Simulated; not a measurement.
# What PBE and CCSD(T) cost for Na6Sb

Na6Sb has 7 atoms, and is taken here as neutral and with spin multiplicity 2. A run at the CCSD(T)/def2-SVP level (116 basis functions) needed 91 s, on 4 threads of an Intel Xeon 6975P-C (Granite Rapids), building on an earlier run. Every run below took under five minutes.

Neighbour distances: Na–Sb 2.93 to 3.00 Å, Na–Na 3.30 to 4.08 Å. Single points, run with an electronic-structure code. Settings: unrestricted; no search from other starts; core potential; started from an earlier run. Hardware for each run: 4 threads of an Intel Xeon 6975P-C (Granite Rapids).
- LDA (def2-TZVP, 242 functions): 3.7 s; energy −1208.69834 hartree
- PBE-D4 (def2-TZVP, 242 functions; also forces): 8.0 s; energy −1213.43402 hartree, dipole 2.41 D
- r²SCAN-D4 (def2-TZVP, 242 functions): 34 s; energy −1214.02985 hartree
- LC-ωPBE (def2-TZVP, 242 functions): 26 s; energy −1213.72145 hartree
- PBE0-D4 (def2-TZVP, 242 functions): 23 s; energy −1213.52691 hartree
- CCSD(T) (def2-SVP, 116 functions; 10 frozen orbitals): 91 s; energy −1210.34072 hartree, correlation energy −0.21113 hartree

No ratio to PBE-D4/def2-TZVP is drawn for the higher levels, since the runs differ in settings. ⟨S²⟩ of the unrestricted determinant reaches 1.31, against 0.75 for a pure spin state.

The CCSD(T)/def2-SVP run was launched with `dft run in.yaml --threads 4 --pin off --events-out ev --progress --plain --max-ram 8704MiB`.

Times are wall-clock times, each measured once on a host shared with other jobs, which makes it rough. The program was a development build of December 2026, and later builds may differ in speed. Results belong to these settings; their convergence is not shown here.
